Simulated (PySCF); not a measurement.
# C4H11FSi2: results and run times by method

C4H11FSi2 (SMILES FC1C[SiH](C[SiH3])C1) has 18 atoms, and is taken here as neutral and with spin multiplicity 1. An NMR calculation at the PBE0/pcSseg-1 level (188 basis functions) needed 71 s in PySCF, on 1 thread of an Arm Neoverse N1. Every run below took under five minutes.

Neighbour distances include: Si–C 1.89 to 1.92 Å, C–F 1.38 Å, C–C 1.53 Å, Si–H 1.46 to 1.47 Å. NMR calculations, computed with PySCF 2.14.0 (with in-house routines). Settings: density fitting. Each one ran with 1 thread of an Arm Neoverse N1.

| Method | Basis | Mean C shielding (ppm) | Mean H shielding (ppm) | HOMO–LUMO gap (eV) | Wall time | Notes |
| --- | --- | --- | --- | --- | --- | --- |
| HCTH407 | 3-21G (93 functions) | 175.6 | 30.60 | 6.68 | 23 s | also field gradients |
| PBE0 | pcSseg-1 (188 functions) | 153.3 | 28.99 | 8.41 | 71 s | also fields on a grid |

No cost ratio is given, since the runs differ in settings.

Times are wall-clock times, each measured once on a host shared with other jobs, which makes it rough. Results belong to these settings; their convergence is not shown here.
